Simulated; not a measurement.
# What PBE and CCSD(T) cost for C2H4B

C2H4B (SMILES [CH]=BC) has 7 atoms, and is taken here as neutral and with spin multiplicity 2. A run at the CCSD(T)/def2-TZVPP level (149 basis functions) took 32 s, on 2 threads of an Arm Neoverse V2. Every run below took under a minute.

Neighbour distances: B–C 1.35 to 1.53 Å, C–H 1.07 to 1.10 Å. Single points, run with an electronic-structure code. Settings: def2-TZVPP (149 functions); unrestricted. Each run used 2 threads of an Arm Neoverse V2.

| Method | Energy (hartree) | Correlation energy (hartree) | Wall time | Notes |
| --- | --- | --- | --- | --- |
| PBE-D4 | −103.23754 | – | 7.5 s |  |
| r²SCAN-D4 | −103.32469 | – | 13 s |  |
| B3LYP-D4 | −103.40858 | – | 6.5 s |  |
| PBE0-D4 | −103.25573 | – | 6.5 s |  |
| ωB97M-V | −103.33356 | – | 22 s |  |
| CCSD(T) | −103.13953 | −0.44777 | 32 s | 3 frozen orbitals |

No ratio to PBE-D4 is drawn for the higher levels, because of different settings or searches for a lower state.

The CCSD(T) run was launched with `dft run in.yaml --threads 2 --pin off --events-out ev --progress --plain --max-ram 4352MiB`.

Times are wall-clock times, each measured once on a host shared with other jobs, which makes it rough. The program was a development build of December 2026, and later builds may differ in speed. Unless noted, its times include a search for a lower state from other starts. The results hold for the settings shown, and need not be converged.
